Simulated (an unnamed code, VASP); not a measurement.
The cost of calculations on Ca4Ge18

The system is an interface cell of composition Ca4Ge18. A run at the HSE06 level (22 atoms, 6×6×1 k mesh) took 5.8 min in the unnamed code, on 8 threads of an Intel Xeon 6975P-C (Granite Rapids).

Cell: 22 atoms, edges of 4.001, 4.001 and 37.725 Å, angles of 86.9°, 93.1° and 120°. Single point with forces, computed with the unnamed code. Settings: plane waves to 420 eV with PAW; a 6×6×1 k mesh; no spin polarisation. HSE06 took 5.8 min on 8 threads of an Intel Xeon 6975P-C (Granite Rapids). Result: no gap, largest force 0.274 eV/Å.

Another structure of this composition: 22 atoms, edges of 4.001, 4.001 and 37.499 Å, angles of 90°, 90° and 120°. Single point with forces and stress, run with VASP 6.6.1. Settings: plane waves to 410 eV with PAW (Ca_sv, Ge_d); an 8×8×1 k mesh; no spin polarisation; PBE. Result: no gap, largest force 0.014 eV/Å.

The HSE06 run was launched with:
    dft run input.yaml --threads 8 --pin off --max-ram 20480MiB --backend cpu --events-out ev --progress --plain --runs-dir out

Times are wall-clock times, each measured once on a host shared with other jobs, which makes it rough. The unnamed code was a development build of December 2026, and later builds may differ in speed. Results belong to these settings; their convergence is not shown here.
